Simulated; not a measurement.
# The cost of calculations on GdCoGa2

The system is a periodic cell of composition GdCoGa2. A run at the r²SCAN level (8 atoms, 4×4×2 k mesh) took 65 s, on 8 threads of an Arm Neoverse V1.

Cell: 8 atoms, edges of 4.080, 4.054 and 9.045 Å, angles of 90°, 103° and 90°, 18.22 Å³ per atom. Single points with forces, stress and populations, computed with an electronic-structure code. Settings: a 4×4×2 k mesh; spin-polarised.
- PBE (plane waves to 420 eV with PAW): 15 s on 8 threads of an Arm Neoverse V1; no gap, pressure 1.2 GPa, largest force 0.191 eV/Å, net moment 14.09 μB
- PBEsol (plane waves to 420 eV with PAW): 5.9 s on 8 threads of an AMD EPYC 9R45 (Zen 5); no gap, pressure −3.5 GPa, largest force 0.216 eV/Å, net moment 14.09 μB
- r²SCAN (plane waves to 500 eV with PAW): 65 s on 8 threads of an Arm Neoverse V1; no gap, pressure −1.3 GPa, largest force 0.142 eV/Å, net moment 14.15 μB

No ratio to PBE is drawn for r²SCAN, since the runs differ in settings.

The r²SCAN run was launched with `dft run input.yaml --threads 8 --pin off --max-ram 14336MiB --backend cpu --events-out ev --progress --plain --runs-dir out`.

Times are wall-clock times, each measured once on a shared host, where other jobs can slow it. The times of the program are those of a development build of December 2026. Some runs may not have reached the lowest state. The results hold for the settings shown, and need not be converged.
